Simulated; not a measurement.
# What PBE and r²SCAN cost for MgGe3N

The system is a crystal of composition MgGe3N. A run at the r²SCAN level (5 atoms, 6×6×6 k mesh) finished in 35 s, on 1 thread of an Intel Xeon at 2.5 GHz (Skylake/Cascade Lake). Every run below took under five minutes.

Cell: 5 atoms, space group R3m, edges of 4.545 Å, angles of 99.5°, 17.90 Å³ per atom. Single points with forces and stress, run with an electronic-structure code. Settings: a 6×6×6 k mesh; no spin polarisation. Each one ran with 1 thread of an Intel Xeon at 2.5 GHz (Skylake/Cascade Lake).
- PBE (plane waves to 420 eV with PAW; also bands on a path, DOS, Bader charges, populations and fields on a grid): 3.4 min; no gap, pressure 0.0 GPa, largest force 0.004 eV/Å
- r²SCAN (plane waves to 500 eV with PAW): 35 s; no gap, pressure −2.7 GPa, largest force 0.300 eV/Å

No cost ratio is given, since the runs differ in settings.

The r²SCAN run was launched with `dft run input.yaml --threads 1 --pin off --max-ram 2560MiB --backend cpu --events-out ev --progress --plain --runs-dir out`.

Each time is the wall time of a single run on a shared host, where other jobs can slow it. The times of the program are those of a development build of December 2026. The results hold for the settings shown, and need not be converged.
